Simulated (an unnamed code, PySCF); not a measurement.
# C5H4N2 at 4 levels of theory: results, times and hardware

C5H4N2 (SMILES C#Cc1cc[nH]n1) has 11 atoms, and is taken here as neutral and with spin multiplicity 1. A run at the CCSD(T)/def2-SVP level (118 basis functions) finished in 38 s in the unnamed code, on 2 threads of an Intel Xeon at 2.5 GHz (Skylake/Cascade Lake).

Neighbour distances include: N–N 1.34 Å, C–N 1.35 to 1.37 Å, C–C 1.22 to 1.43 Å, N–H 1.02 Å. Single points, computed with the unnamed code. Each one ran with 2 threads of an Intel Xeon at 2.5 GHz (Skylake/Cascade Lake).
- MP2 (def2-TZVPP, 273 functions; 7 frozen orbitals): 26 s; energy −301.75340 hartree, correlation energy −1.18018 hartree
- CCSD(T) (def2-SVP, 118 functions; 7 frozen orbitals): 38 s; energy −301.27849 hartree, correlation energy −1.04260 hartree

No ratio is drawn from the two times, since the runs differ in settings.

Another geometry was used too. Neighbour distances include: N–N 1.32 Å, C–N 1.34 to 1.35 Å, C–C 1.21 to 1.42 Å, N–H 1.01 Å. NMR calculation, computed with PySCF 2.14.0 (with in-house routines). Settings: pcSseg-1 (139 functions); density fitting; B3LYP. Result: mean C shielding 69.4 ppm, mean H shielding 25.00 ppm, HOMO–LUMO gap 6.20 eV.

Another geometry was used too. Neighbour distances include: N–N 1.33 Å, C–N 1.33 to 1.35 Å, C–C 1.20 to 1.42 Å, N–H 1.01 Å. Single point, computed with the unnamed code. Settings: def2-SVP (118 functions); no search from other starts. r²SCAN-D4 took 2.0 s on 2 threads of an Arm Neoverse V1. Result: energy −301.95248 hartree.

The CCSD(T)/def2-SVP run was launched with `dft run input.yaml --threads 2 --pin off --max-ram 5220MiB --events-out events.jsonl --progress --plain --runs-dir runs`.

Times are wall-clock times, each measured once on a shared host, where other jobs can slow it. The times of the unnamed code are those of a development build of December 2026. Unless noted, its times include a search for a lower state from other starts. Results belong to these settings; their convergence is not shown here.
